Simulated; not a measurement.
# The cost of calculations on C2H6AgClSi

C2H6AgClSi (SMILES CC[SiH](Cl)[Ag]) has 11 atoms, and is taken here as neutral and with spin multiplicity 1. A run at the CCSD(T)/def2-SVP level (125 basis functions) finished in 55 s, on 2 threads of an Intel Xeon at 2.5 GHz (Skylake/Cascade Lake). Every run below took under a minute.

Neighbour distances include: Ag–Si 2.40 Å, Si–Cl 2.10 Å, Si–C 1.89 Å, C–C 1.52 Å. Single points, computed with an electronic-structure code. Settings: core potential. Hardware for each run: 2 threads of an Intel Xeon at 2.5 GHz (Skylake/Cascade Lake).
- PBE0 (def2-TZVPD, 257 functions; also forces): 26 s; energy −976.25252 hartree, HOMO–LUMO gap 4.38 eV, dipole 3.41 D
- MP2 (def2-TZVPP, 286 functions; 12 frozen orbitals): 25 s; energy −975.24129 hartree, correlation energy −1.35432 hartree
- CCSD(T) (def2-SVP, 125 functions; 12 frozen orbitals): 55 s; energy −974.43885 hartree, correlation energy −0.93243 hartree

No ratio to PBE0/def2-TZVPD is drawn for MP2/def2-TZVPP or CCSD(T)/def2-SVP, since the runs differ in settings.

Another geometry was used too. Neighbour distances include: Ag–Si 2.49 Å, Si–Cl 2.08 Å, Si–C 1.94 Å, C–C 1.52 Å. Single point, run with an electronic-structure code. Settings: def2-SVP (125 functions); no search from other starts; core potential. r²SCAN-D4 took 5.7 s on 2 threads of an Intel Xeon at 2.5 GHz (Skylake/Cascade Lake). Result: energy −976.18590 hartree.

The CCSD(T)/def2-SVP run was launched with `dft run input.yaml --threads 2 --pin off --max-ram 4350MiB --events-out events.jsonl --progress --plain --runs-dir runs`.

Times are wall-clock times, each measured once on a host shared with other jobs, which makes it rough. The program was a development build of December 2026, and later builds may differ in speed. Unless noted, its times include a search for a lower state from other starts. The results hold for the settings shown, and need not be converged.
